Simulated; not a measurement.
C3H8Be: results and run times by method

C3H8Be has 12 atoms, and is taken here as neutral and with spin multiplicity 1. A run at the CCSD(T)/def2-TZVPP level (224 basis functions) took 2.9 min, on 4 threads of an Arm Neoverse V2, building on an earlier run. Every run below took under five minutes.

Neighbour distances: C–C 1.54 Å, Be–C 1.68 to 1.69 Å, C–H 1.11 to 1.12 Å. Single points, run with an electronic-structure code. Settings: no search from other starts. Each run used 4 threads of an Arm Neoverse V2.

Method     Basis                       Energy (hartree)  Correlation energy (hartree)  HOMO–LUMO gap (eV)  Dipole (D)  Wall time  Notes
BLYP-D4    def2-TZVP (160 functions)   −133.85151        –                             5.60                –           1.2 s      started from an earlier run
PBE-D4     def2-TZVP (160 functions)   −133.71473        –                             5.64                0.14        1.1 s      started from an earlier run; also forces
r²SCAN-D4  def2-TZVP (160 functions)   −133.83066        –                             6.38                –           1.8 s      started from an earlier run
HF         6-31G (52 functions)        −132.84739        –                             14.40               –           0.21 s
HSE06-D4   def2-TZVP (160 functions)   −133.73575        –                             6.90                –           1.3 s      started from an earlier run
PBE0-D4    def2-TZVP (160 functions)   −133.74555        –                             7.62                –           1.1 s      started from an earlier run
ωB97M-V    def2-TZVP (160 functions)   −133.83144        –                             10.66               –           3.8 s      started from an earlier run
B2PLYP     def2-TZVP (160 functions)   −133.78305        –                             –                   –           1.9 s      3 frozen orbitals; started from an earlier run
MP2        def2-TZVP (160 functions)   −133.52675        −0.58815                      –                   –           0.97 s     3 frozen orbitals; started from an earlier run
RPA@PBE    def2-TZVP (160 functions)   −133.93540        −1.02633                      –                   –           2.1 s      3 frozen orbitals; started from an earlier run
CCSD(T)    def2-TZVPP (224 functions)  −133.62467        −0.68323                      –                   –           2.9 min    3 frozen orbitals; started from an earlier run

No ratio to PBE-D4/def2-TZVP is drawn for the higher levels, since the runs differ in settings.

The CCSD(T)/def2-TZVPP run was launched with:
    dft run in.yaml --threads 4 --pin off --events-out ev --progress --plain --max-ram 3916MiB

Each time is the wall time of a single run on a shared host, where other jobs can slow it. The program was a development build of December 2026, and later builds may differ in speed. Results belong to these settings; their convergence is not shown here.
